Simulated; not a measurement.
# What PBE and r²SCAN cost for ZrZn2

The system is a crystal of composition ZrZn2. A relaxation of cell and atoms at the r²SCAN level (6 atoms, 10×10×10 k mesh) finished in 2.1 min, on 1 thread of an Intel Xeon Platinum 8488C (Sapphire Rapids). Every run below took under five minutes.

Starting cell: 6 atoms, space group Fd-3m, edges of 5.202 Å, angles of 60°, 16.59 Å³ per atom. Relaxations of cell and atoms, run with an electronic-structure code. Further output: populations. Settings: a 10×10×10 k mesh; spin-polarised.

| Method | Basis | Relaxed volume (Å³/atom) | Gap (eV) | Net moment (μB) | Wall time | Hardware |
| --- | --- | --- | --- | --- | --- | --- |
| PBE-D3(BJ) | PAW, 420 eV | 16.15 | none | 1.71 | 2.1 min | 1 thread, Arm Neoverse V2 |
| r²SCAN | PAW, 500 eV | 16.57 | none | 2.22 | 2.1 min | 1 thread, Intel Xeon Platinum 8488C (Sapphire Rapids) |

No cost ratio is given, since the runs differ in hardware and settings.

The r²SCAN run was launched with `dft run input.yaml --threads 1 --pin off --max-ram 2560MiB --backend cpu --events-out ev --progress --plain --runs-dir out`.

Each time is the wall time of a single run on a shared host, where other jobs can slow it. The times of the program are those of a development build of December 2026. With spin, its times can include a search for a lower state. Some runs may not have reached the lowest state. Results belong to these settings; their convergence is not shown here.
